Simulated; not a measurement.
Timings for C4H8B2: HF and r²SCAN

C4H8B2 has 14 atoms, and is taken here as neutral and with spin multiplicity 1. A run at the r²SCAN-D4/def2-SVP level (124 basis functions) took 2.8 s, on 2 threads of an Intel Xeon at 2.7 GHz. Every run below took under ten seconds.

Neighbour distances: C–C 1.21 to 1.46 Å, B–C 1.53 to 1.84 Å, C–H 1.09 Å, B–H 1.17 Å. Single points, run with an electronic-structure code. Hardware for each run: 2 threads of an Intel Xeon at 2.7 GHz.

Method     Basis                     Energy (hartree)  Wall time  Notes
r²SCAN-D4  def2-SVP (124 functions)  −206.54056        2.8 s      no search from other starts
HF         STO-3G (38 functions)     −202.91092        0.41 s

No cost ratio is given, since the runs differ in settings.

The r²SCAN-D4/def2-SVP run was launched with:
    dft run input.yaml --threads 2 --pin off --max-ram 4350MiB --events-out events.jsonl --progress --plain --runs-dir runs

Times are wall-clock times, each measured once on a shared host, where other jobs can slow it. The times of the program are those of a development build of December 2026. Unless noted, its times include a search for a lower state from other starts. The results hold for the settings shown, and need not be converged.
